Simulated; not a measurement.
# What PBE and CCSD(T) cost for C2H16HfN4OSi

C2H16HfN4OSi has 25 atoms, and is taken here as neutral and with spin multiplicity 1. A run at the CCSD(T)/def2-TZVPP level took 1.8 min, on one NVIDIA H100 GPU and 4 threads of an AMD EPYC 7R13 (Zen 3). Every run below took under five minutes.

Neighbour distances include: Hf–O 2.53 Å, Hf–N 2.04 to 2.15 Å, Hf–C 3.01 Å, Si–O 1.67 Å. Single points, computed with an electronic-structure code. Settings: def2-TZVPP; core potential. Each run used one NVIDIA H100 GPU and 4 threads of an AMD EPYC 7R13 (Zen 3).

| Method | Energy (hartree) | Dipole (D) | Wall time | Notes |
| --- | --- | --- | --- | --- |
| PBE-D4 | −717.37738 | 1.06 | 2.8 s | also forces |
| r²SCAN-D4 | −717.75226 | 1.04 | 4.5 s | also forces |
| B3LYP-D4 | −718.04909 | 1.00 | 3.9 s | also forces |
| PBE0-D4 | −717.39735 | 1.01 | 3.1 s | also forces |
| ωB97M-V | −717.68906 | 1.00 | 8.3 s | also forces |
| PBE-QIDH | −717.17158 | – | 4.6 s |  |
| MP2 | −716.43553 | – | 3.5 s |  |
| CCSD(T) | −716.58082 | – | 1.8 min |  |

No ratio to PBE-D4 is drawn for the higher levels, because of different settings or a GPU on a shared host.

Times are wall-clock times, each measured once on a host shared with other jobs, which makes it rough. Other jobs may have used the GPU too. The program was a development build of December 2026, and later builds may differ in speed. Unless noted, its times include a search for a lower state from other starts. The results hold for the settings shown, and need not be converged.
